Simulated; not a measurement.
# Timings for C2H10GaNSi: LDA, CCSD(T) and more

C2H10GaNSi (SMILES C[SiH](C)[NH][GaH2]) has 15 atoms, and is taken here as neutral and with spin multiplicity 1. A run at the CCSD(T)/def2-TZVPP level (323 basis functions) finished in 10 s, on one NVIDIA H100 GPU and 2 threads of an AMD EPYC 7R13 (Zen 3). Every run below took under a minute.

Neighbour distances include: Ga–N 1.83 Å, Si–N 1.73 Å, Si–C 1.87 Å, Ga–H 1.56 Å. Single points, computed with an electronic-structure code. Hardware for each run: one NVIDIA H100 GPU and 2 threads of an AMD EPYC 7R13 (Zen 3).

| Method | Basis | Energy (hartree) | Correlation energy (hartree) | HOMO–LUMO gap (eV) | Dipole (D) | Wall time | Notes |
| --- | --- | --- | --- | --- | --- | --- | --- |
| LDA | def2-TZVPP (323 functions) | −2346.01576 | – | 4.25 | – | 6.5 s |  |
| BLYP-D4 | def2-TZVPP (323 functions) | −2351.46663 | – | 4.28 | – | 8.0 s |  |
| B97M-V | def2-TZVPP (323 functions) | −2351.01091 | – | 4.71 | – | 8.0 s |  |
| r²SCAN-D4 | def2-TZVPP (323 functions) | −2351.33832 | – | 4.87 | 0.58 | 6.0 s | also forces |
| HSE06-D4 | def2-TZVPP (323 functions) | −2350.90356 | – | 5.58 | – | 8.5 s |  |
| PBE0-D4 | def2-TZVPP (323 functions) | −2350.92005 | – | 6.34 | – | 6.0 s |  |
| r²SCANh-D4 | def2-TZVPP (323 functions) | −2351.32102 | – | 5.60 | – | 6.0 s |  |
| PBE-QIDH | def2-TZVPP (323 functions) | −2350.47464 | – | – | – | 6.5 s | 17 frozen orbitals |
| MP2 | def2-QZVPP (630 functions) | −2349.59962 | −1.22560 | – | – | 15 s | 17 frozen orbitals |
| RPA@PBE | def2-TZVPP (323 functions) | −2349.80537 | −1.56474 | – | – | 8.0 s | 17 frozen orbitals |
| CCSD(T) | def2-TZVPP (323 functions) | −2349.33627 | −1.01893 | – | – | 10 s | 17 frozen orbitals |

No ratio to LDA/def2-TZVPP is drawn for the higher levels, because of different settings or a GPU on a shared host.

The CCSD(T)/def2-TZVPP run was launched with `dft run in.yaml --threads 2 --pin off --events-out ev --progress --plain --max-ram 32768MiB --backend cuda --devices 0, --max-vram 18GiB`.

Times are wall-clock times, each measured once on a shared host, where other jobs can slow it. Other jobs may have used the GPU too. The times of the program are those of a development build of December 2026. Unless noted, its times include a search for a lower state from other starts. Results belong to these settings; their convergence is not shown here.
